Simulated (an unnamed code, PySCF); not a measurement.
# Timings for C4H4BClF2: r²SCAN and more

C4H4BClF2 (SMILES FB(F)C1=C(CCl)C1) has 12 atoms, and is taken here as neutral and with spin multiplicity 1. An NMR calculation at the PBE0/pcSseg-1 level (163 basis functions) finished in PySCF.

Neighbour distances include: C–Cl 1.79 Å, B–F 1.32 Å, C–C 1.32 to 1.52 Å, B–C 1.52 Å. Single points, computed with the unnamed code. Each one ran with 4 threads of an Arm Neoverse V2.
- r²SCAN-D4 (def2-SVP, 136 functions; no search from other starts): 1.6 s; energy −838.96621 hartree
- HF (STO-3G, 48 functions): 0.16 s; energy −827.00501 hartree

No cost ratio is given, since the runs differ in settings.

Neighbour distances include: C–Cl 1.79 Å, B–F 1.32 Å, C–C 1.32 to 1.52 Å, B–C 1.52 Å. NMR calculation, computed with PySCF 2.14.0 (with in-house routines). Settings: pcSseg-1 (163 functions); density fitting; continuum solvent, chloroform; PBE0. Result: mean C shielding 101.3 ppm, mean H shielding 28.32 ppm, HOMO–LUMO gap 5.97 eV.

The r²SCAN-D4/def2-SVP run was launched with `dft run input.yaml --threads 4 --pin off --max-ram 7830MiB --events-out events.jsonl --progress --plain --runs-dir runs`.

Times are wall-clock times, each measured once on a shared host, where other jobs can slow it. The unnamed code was a development build of December 2026, and later builds may differ in speed. Unless noted, its times include a search for a lower state from other starts. Results belong to these settings; their convergence is not shown here.
